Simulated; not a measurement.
# CaCu3O4 at 2 levels of theory: results, times and hardware

The system is a crystal of composition CaCu3O4. A relaxation of cell and atoms at the r²SCAN level (16 atoms, 6×6×6 k mesh) needed 5.6 min, on 1 thread of an Arm Neoverse V1.

Starting cell: 16 atoms, space group Pm-3n, edges of 5.600 Å, angles of 90°, 10.98 Å³ per atom. Relaxations of cell and atoms, computed with an electronic-structure code. Settings: a 6×6×6 k mesh; no spin polarisation. Hardware for each run: 1 thread of an Arm Neoverse V1.
- PBE (plane waves to 420 eV with PAW): 2.1 min; relaxed volume 11.01 Å³/atom, no gap
- r²SCAN (plane waves to 500 eV with PAW): 5.6 min; relaxed volume 10.62 Å³/atom, no gap

No cost ratio is given, since the runs differ in settings.

The r²SCAN run was launched with `dft run input.yaml --threads 1 --pin off --max-ram 2560MiB --backend cpu --events-out ev --progress --plain --runs-dir out`.

Times are wall-clock times, each measured once on a host shared with other jobs, which makes it rough. The times of the program are those of a development build of December 2026. The results hold for the settings shown, and need not be converged.
